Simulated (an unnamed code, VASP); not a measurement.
# Sn16SeS31: results and run times by method

The system is a slab of composition Sn16SeS31. A run at the HSE06 level (48 atoms, 1×1×1 k mesh) took 10 min in the unnamed code, on 7 threads of an Arm Neoverse V2.

Cell: 48 atoms, edges of 14.582, 14.582 and 18.000 Å, angles of 90°, 90° and 120°. Single point with forces, populations and analysis of states, computed with the unnamed code. Settings: plane waves to 420 eV with PAW; a 1×1×1 k mesh; no spin polarisation. HSE06 took 10 min on 7 threads of an Arm Neoverse V2. Result: gap 2.39 eV, largest force 0.215 eV/Å.

The cell is the same as above. Single point with forces and stress, run with VASP 6.6.1. Settings: plane waves to 400 eV with PAW (S, Se, Sn_d); a 1×1×1 k mesh; no spin polarisation; PBEsol. Result: gap 1.48 eV, largest force 0.017 eV/Å.

Each time is the wall time of a single run on a shared host, where other jobs can slow it. The unnamed code was a development build of December 2026, and later builds may differ in speed. Gaps lie between the cell's highest filled and lowest empty level on the k mesh. The results hold for the settings shown, and need not be converged.
